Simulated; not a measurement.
# Timings for C3H9OSi: HF and r²SCAN

C3H9OSi (SMILES C[C](C)O[SiH3]) has 14 atoms, and is taken here as neutral and with spin multiplicity 2. A run at the r²SCAN-D4/def2-SVP level (119 basis functions) took 4.2 s, on 2 threads of an Arm Neoverse V1. Every run below took under ten seconds.

Neighbour distances include: Si–O 1.62 Å, C–O 1.35 Å, C–C 1.49 Å, Si–H 1.45 to 1.47 Å. Single points, computed with an electronic-structure code. Settings: unrestricted. Hardware for each run: 2 threads of an Arm Neoverse V1.
- r²SCAN-D4 (def2-SVP, 119 functions; no search from other starts): 4.2 s; energy −484.04371 hartree
- HF (STO-3G, 38 functions): 0.22 s; energy −476.88016 hartree

No ratio is drawn from the two times, since the runs differ in settings.

The r²SCAN-D4/def2-SVP run was launched with `dft run input.yaml --threads 2 --pin off --max-ram 4350MiB --events-out events.jsonl --progress --plain --runs-dir runs`.

Times are wall-clock times, each measured once on a shared host, where other jobs can slow it. The program was a development build of December 2026, and later builds may differ in speed. Unless noted, its times include a search for a lower state from other starts. The results hold for the settings shown, and need not be converged.
